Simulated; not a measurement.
How long does B3LYP take for C10H2F12O5Ti?

C10H2F12O5Ti has 30 atoms, and is taken here with a charge of +1 and with spin multiplicity 2. A run at the B3LYP-D4/def2-TZVP level (894 basis functions) needed 12 s, on one NVIDIA H100 GPU and 2 threads of an AMD EPYC 7R13 (Zen 3), building on an earlier run.

Neighbour distances include: Ti–O 1.59 to 2.02 Å, C–F 1.33 to 1.34 Å, C–O 1.26 Å, C–C 1.40 to 1.53 Å. Single points, run with an electronic-structure code. Settings: unrestricted. Hardware for each run: one NVIDIA H100 GPU and 2 threads of an AMD EPYC 7R13 (Zen 3).

Method     Basis                       Energy (hartree)  Wall time  Notes
PBE-D4     def2-TZVP (894 functions)   −2804.61199       9.5 s      no search from other starts; density fitting; started from an earlier run
HF         def2-mTZVP (577 functions)  −2796.42174       2.4 min    density fitting; also forces
B3LYP-D4   def2-TZVP (894 functions)   −2806.75419       12 s       no search from other starts; density fitting; started from an earlier run
PBE0-D4    def2-TZVP (894 functions)   −2804.56154       16 s       no search from other starts; density fitting
B2GP-PLYP  6-31G (274 functions)       −2802.30868       39 s       32 frozen orbitals; no search from other starts; also forces

No ratio to PBE-D4/def2-TZVP is drawn for B3LYP-D4/def2-TZVP, PBE0-D4/def2-TZVP or B2GP-PLYP/6-31G, because of different settings or a start from an earlier run. ⟨S²⟩ of the unrestricted determinant reaches 1.10, against 0.75 for a pure spin state.

The starting geometry is the same as above. Geometry optimisation, run with an electronic-structure code. Settings: def2-SVP (419 functions); unrestricted; no search from other starts; density fitting. r²SCAN-D4 took 22 s on one NVIDIA H100 GPU and 2 threads of an AMD EPYC 7R13 (Zen 3). Result: energy −2803.41627 hartree.

The B3LYP-D4/def2-TZVP run was launched with:
    dft run in.yaml --threads 2 --pin off --events-out ev --progress --plain --max-ram 32768MiB --backend cuda --devices 0, --max-vram 18GiB

Each time is the wall time of a single run on a shared host, where other jobs can slow it. Other jobs may have used the GPU too. The times of the program are those of a development build of December 2026. Unless noted, its times include a search for a lower state from other starts. The results hold for the settings shown, and need not be converged.
